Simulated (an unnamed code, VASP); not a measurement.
# KZnP at 2 levels of theory: results, times and hardware

The system is a crystal of composition KZnP. A relaxation of cell and atoms at the r²SCAN level (6 atoms, 5×5×2 k mesh) took 42 s in the unnamed code, on 1 thread of an Intel Xeon Platinum 8375C (Ice Lake).

Starting cell: 6 atoms, space group P6_3/mmc, edges of 4.154, 4.154 and 10.299 Å, angles of 90°, 90° and 60°, 25.65 Å³ per atom. Relaxation of cell and atoms, computed with the unnamed code. Settings: plane waves to 500 eV with PAW; a 5×5×2 k mesh; no spin polarisation. r²SCAN took 42 s on 1 thread of an Intel Xeon Platinum 8375C (Ice Lake). Result: relaxed volume 24.15 Å³/atom, gap 1.34 eV.

Another cell: 6 atoms, space group P6_3/mmc, edges of 4.099, 4.099 and 10.275 Å, angles of 90°, 90° and 60°, 24.92 Å³ per atom. Single point with forces, stress, populations and fields on a grid, run with VASP 6.6.1. Settings: plane waves to 500 eV with PAW (K_sv, P, Zn); a 5×5×2 k mesh; noncollinear spin; PBE+SOC. Result: pressure 0.1 GPa.

The r²SCAN run was launched with `dft run input.yaml --threads 1 --pin off --max-ram 2560MiB --backend cpu --events-out ev --progress --plain --runs-dir out`.

Times are wall-clock times, each measured once on a shared host, where other jobs can slow it. The times of the unnamed code are those of a development build of December 2026. Gaps are read on the k mesh, which can miss the band edges. The results hold for the settings shown, and need not be converged.
